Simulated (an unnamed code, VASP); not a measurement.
What r²SCAN cost for PtHg2S4

The system is a crystal of composition PtHg2S4. A relaxation of cell and atoms at the r²SCAN+rVV10 level (7 atoms, 4×6×4 k mesh) took 3.7 min in the unnamed code, on 4 threads of an Arm Neoverse V1.

Starting cell: 7 atoms, space group Pm, edges of 6.280, 3.878 and 6.612 Å, angles of 90°, 96.2° and 90°, 22.87 Å³ per atom. Relaxation of cell and atoms, run with the unnamed code. Further output: fields on a grid. Settings: plane waves to 500 eV with PAW; a 4×6×4 k mesh; no spin polarisation. r²SCAN+rVV10 took 3.7 min on 4 threads of an Arm Neoverse V1. Result: relaxed volume 23.42 Å³/atom, no gap.

The cell is the same as at the start above. Single point with forces and stress, run with VASP 6.6.1. Settings: plane waves to 500 eV with PAW (Hg, Pt, S); a 4×6×4 k mesh; no spin polarisation; PBEsol with 1 MPI rank on an Intel Xeon. Result: no gap, pressure 0.2 GPa, largest force 0.074 eV/Å.

The r²SCAN+rVV10 run was launched with:
    dft run input.yaml --threads 4 --pin off --max-ram 4608MiB --backend cpu --events-out ev --progress --plain --runs-dir out

Each time is the wall time of a single run on a shared host, where other jobs can slow it. The times of the unnamed code are those of a development build of December 2026. Results belong to these settings; their convergence is not shown here.
